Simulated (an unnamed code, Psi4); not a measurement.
# AlOF2 at 15 levels of theory: results, times and hardware

AlOF2 (SMILES [O][Al]([F])[F]) has 4 atoms, and is taken here as neutral and with spin multiplicity 2.

Neighbour distances: Al–F 1.63 Å, Al–O 1.72 Å. Single points, computed with the unnamed code. Settings: STO-3G (24 functions); unrestricted. Hardware for each run: 1 thread of an Arm Neoverse V2.

| Method | Energy (hartree) | Correlation energy (hartree) | Wall time | Notes |
| --- | --- | --- | --- | --- |
| BLYP | −510.39608 | – | 3.6 s |  |
| PBE | −510.08430 | – | 3.6 s |  |
| r²SCAN | −510.41202 | – | 9.0 s |  |
| HF | −509.02218 | – | 0.26 s |  |
| B3LYP | −510.48826 | – | 2.7 s |  |
| HSE06 | −510.15372 | – | 3.3 s |  |
| ωB97M-V | −510.54179 | – | 39 s |  |
| B2PLYP | −510.07370 | – | 2.7 s | 8 frozen orbitals |
| MP2 | −509.09050 | −0.06832 | 0.24 s | 8 frozen orbitals |
| RPA@PBE | −509.17568 | −0.21896 | 4.2 s | 8 frozen orbitals |
| CCSD(T) | −509.11190 | −0.08973 | 0.44 s | 8 frozen orbitals |
| CCSDT | −509.11285 | −0.09067 | 1.5 s | 8 frozen orbitals |
| CCSDT(Q) | −509.11330 | −0.09112 | 2.3 s | 8 frozen orbitals |
| full CI | −509.11312 | – | 1.7 min | 8 frozen orbitals |

No ratio to PBE is drawn for the higher levels, because of different settings or searches for a lower state. CCSDT(Q) lies 1.40 millihartree below CCSD(T).

The geometry is the same as above. Single points, run with Psi4 1.11. Settings: unrestricted.

| Method | Basis | Energy (hartree) | Correlation energy (hartree) | Dipole (D) | Notes |
| --- | --- | --- | --- | --- | --- |
| ωB97X | def2-TZVP (130 functions) | −517.52165 | – | 0.20 | also forces |
| MP2 | 6-31+G* (76 functions) | −516.35014 | −0.54206 | – | 8 frozen orbitals |

The MP2/6-31+G* run was launched with `python calc.py`.

Times are wall-clock times, each measured once on a host shared with other jobs, which makes it rough. The unnamed code was a development build of December 2026, and later builds may differ in speed. Unless noted, its times include a search for a lower state from other starts. Results belong to these settings; their convergence is not shown here.
